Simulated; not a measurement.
Timings for Si2H2O2Cl: HF and r²SCAN

Si2H2O2Cl (SMILES [O][Si][O].[SiH2]Cl) has 7 atoms, and is taken here as neutral and with spin multiplicity 2. A run at the r²SCAN-D4/def2-SVP level (92 basis functions) took 3.9 s, on 2 threads of an Arm Neoverse V2. Every run below took under ten seconds.

Neighbour distances: Si–Cl 2.04 Å, Si–O 1.49 Å, Si–H 1.45 Å. No bond of normal length joins SiH2Cl and SiO2, which come within 2.99 Å. Single points, run with an electronic-structure code. Settings: unrestricted. Hardware for each run: 2 threads of an Arm Neoverse V2.

Method     Basis                    Energy (hartree)  Wall time  Notes
r²SCAN-D4  def2-SVP (92 functions)  −1190.22450       3.9 s      no search from other starts
HF         STO-3G (39 functions)    −1174.48158       0.56 s

No cost ratio is given, since the runs differ in settings.

The r²SCAN-D4/def2-SVP run was launched with:
    dft run input.yaml --threads 2 --pin off --max-ram 4350MiB --events-out events.jsonl --progress --plain --runs-dir runs

Times are wall-clock times, each measured once on a host shared with other jobs, which makes it rough. The times of the program are those of a development build of December 2026. Unless noted, its times include a search for a lower state from other starts. Results belong to these settings; their convergence is not shown here.
